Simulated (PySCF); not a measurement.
# How long does PBE0 take for C7H10Si?

C7H10Si (SMILES Cc1ccccc1[SiH3]) has 18 atoms, and is taken here as neutral and with spin multiplicity 1. A TDDFT calculation at the PBE0/def2-SVPD level (244 basis functions) took 25 s in PySCF, on 1 thread of an AMD EPYC 9R45 (Zen 5). Every run below took under a minute.

Neighbour distances: Si–C 1.89 Å, C–C 1.38 to 1.50 Å, Si–H 1.46 to 1.47 Å, C–H 1.08 to 1.09 Å. TDDFT calculations with polarisability, run with PySCF 2.14.0 (with in-house routines). Settings: density fitting. Each one ran with 1 thread of an AMD EPYC 9R45 (Zen 5).
- LDA (6-31G*, 136 functions; 3 singlets): 11 s; lowest singlet excitation 5.16 eV, HOMO–LUMO gap 4.74 eV
- revPBE (STO-3G, 54 functions; 6 singlets; Tamm–Dancoff): 5.1 s; lowest singlet excitation 6.15 eV, HOMO–LUMO gap 5.90 eV
- PBE0 (def2-SVPD, 244 functions; 6 singlets and 2 triplets; also fields on a grid): 25 s; lowest singlet excitation 5.32 eV, HOMO–LUMO gap 6.53 eV

No ratio to LDA/6-31G* is drawn for PBE0/def2-SVPD, since the runs differ in settings.

Each time is the wall time of a single run on a host shared with other jobs, which makes it rough. Results belong to these settings; their convergence is not shown here.
